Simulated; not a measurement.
# The cost of calculations on C3H6Cl

C3H6Cl (SMILES C1CC1.[Cl-]) has 10 atoms, and is taken here with a charge of −1 and with spin multiplicity 1. A run at the CCSD(T)/def2-TZVPPD level (264 basis functions) finished in 2.6 min, on 4 threads of an Arm Neoverse V1. Every run below took under five minutes.

Neighbour distances: C–C 1.50 Å, C–H 1.08 to 1.09 Å. No bond of normal length joins Cl and C3H6, which come within 2.91 Å. Single points, computed with an electronic-structure code. Hardware for each run: 4 threads of an Arm Neoverse V1.

| Method | Basis | Energy (hartree) | Correlation energy (hartree) | Wall time | Notes |
| --- | --- | --- | --- | --- | --- |
| PBE-D4 | def2-TZVPPD (264 functions) | −577.88018 | – | 2.0 s |  |
| revPBE-D4 | def2-TZVPPD (264 functions) | −578.13266 | – | 2.2 s |  |
| B97M-V | def2-TZVPPD (264 functions) | −578.11685 | – | 10 s |  |
| r²SCAN-D4 | def2-TZVPPD (264 functions) | −578.12458 | – | 4.6 s |  |
| HF | STO-3G (30 functions) | −570.15244 | – | 0.10 s |  |
| B3LYP-D4 | def2-TZVPPD (264 functions) | −578.26637 | – | 3.0 s |  |
| HSE06-D4 | def2-TZVPPD (264 functions) | −577.92051 | – | 3.2 s |  |
| ωB97M-V | def2-TZVPPD (264 functions) | −578.13924 | – | 9.5 s |  |
| B2PLYP | def2-TZVPPD (264 functions) | −577.98564 | – | 7.0 s | 8 frozen orbitals |
| MP2 | def2-QZVPPD (466 functions) | −577.46998 | −0.77920 | 26 s | 8 frozen orbitals |
| CCSD(T) | def2-TZVPPD (264 functions) | −577.47874 | −0.80520 | 2.6 min | 8 frozen orbitals |

With matching settings and hardware, ωB97M-V/def2-TZVPPD took about 4.6 times as long as PBE-D4/def2-TZVPPD, B2PLYP/def2-TZVPPD about 3.4 times and CCSD(T)/def2-TZVPPD about 76 times. No ratio to PBE-D4/def2-TZVPPD is drawn for MP2/def2-QZVPPD, since the runs differ in settings.

The CCSD(T)/def2-TZVPPD run was launched with `dft run in.yaml --threads 4 --pin off --events-out ev --progress --plain --max-ram 9574MiB`.

Each time is the wall time of a single run on a host shared with other jobs, which makes it rough. The program was a development build of December 2026, and later builds may differ in speed. Unless noted, its times include a search for a lower state from other starts. Results belong to these settings; their convergence is not shown here.
